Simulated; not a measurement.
# CH4LiNaSi: results and run times by method

CH4LiNaSi has 8 atoms, and is taken here as neutral and with spin multiplicity 1. A run at the r²SCAN-D4/def2-SVP level (76 basis functions) needed 2.6 s, on 1 thread of an Arm Neoverse V2. Every run below took under ten seconds.

Neighbour distances include: Na–Si 2.90 Å, Si–C 1.94 Å, Li–Si 2.59 Å, Na–Li 3.24 Å. Single points, computed with an electronic-structure code. Each run used 1 thread of an Arm Neoverse V2.
- r²SCAN-D4 (def2-SVP, 76 functions; no search from other starts): 2.6 s; energy −499.44356 hartree
- HF (STO-3G, 32 functions): 0.20 s; energy −492.42087 hartree

No cost ratio is given, since the runs differ in settings.

The r²SCAN-D4/def2-SVP run was launched with `dft run input.yaml --threads 1 --pin off --max-ram 2610MiB --events-out events.jsonl --progress --plain --runs-dir runs`.

Each time is the wall time of a single run on a shared host, where other jobs can slow it. The times of the program are those of a development build of December 2026. Unless noted, its times include a search for a lower state from other starts. The results hold for the settings shown, and need not be converged.
